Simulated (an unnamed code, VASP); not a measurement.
# PtSb2: results and run times by method

The system is a crystal of composition PtSb2. A run at the HSE06 level (12 atoms, 2×2×2 k mesh) needed 31 min in VASP, with 1 MPI rank on an Intel Xeon (Emerald Rapids).

Cell: 12 atoms, space group Pa-3, edges of 6.507 Å, angles of 90°, 22.95 Å³ per atom. Single points with forces and stress, run with VASP 6.6.1. Settings: plane waves to 520 eV with PAW (Pt, Sb); no spin polarisation.
- PBE (4×4×4 mesh): 2.4 min with 1 MPI rank on an Intel Xeon 6975P-C (Granite Rapids); no gap, pressure 2.3 GPa, largest force 0.163 eV/Å
- r²SCAN (4×4×4 mesh): 3.7 min with 1 MPI rank on an Intel Xeon 6975P-C (Granite Rapids); no gap, pressure −0.1 GPa, largest force 0.029 eV/Å
- HSE06 (2×2×2 mesh; PRECFOCK = Fast): 31 min with 1 MPI rank on an Intel Xeon (Emerald Rapids); gap 0.66 eV, pressure −4.1 GPa, largest force 0.028 eV/Å

No ratio to PBE is drawn for r²SCAN or HSE06, since the runs differ in hardware or settings. The times of r²SCAN and HSE06 include a first step with PBE, which took 58 s and 46 s. A busy host probably lengthened the run of PBE.

Starting cell: 12 atoms, space group Pa-3, edges of 6.554 Å, angles of 90°, 23.46 Å³ per atom. Relaxations of cell and atoms, run with the unnamed code. Settings: a 6×6×6 k mesh; no spin polarisation. Each run used 4 threads of an Intel Xeon at 2.5 GHz (Skylake/Cascade Lake).
- PBE-D3(BJ) (plane waves to 420 eV with PAW): relaxed volume 22.60 Å³/atom, no gap
- r²SCAN (plane waves to 500 eV with PAW): relaxed volume 22.93 Å³/atom, no gap

Each step of the HSE06 run was launched with `mpirun -np 1 vasp_std > vasp.out`.

Each time is the wall time of a single run on a host shared with other jobs, which makes it rough. The unnamed code was a development build of December 2026. Gaps are read on the k mesh, which can miss the band edges. The results hold for the settings shown, and need not be converged.
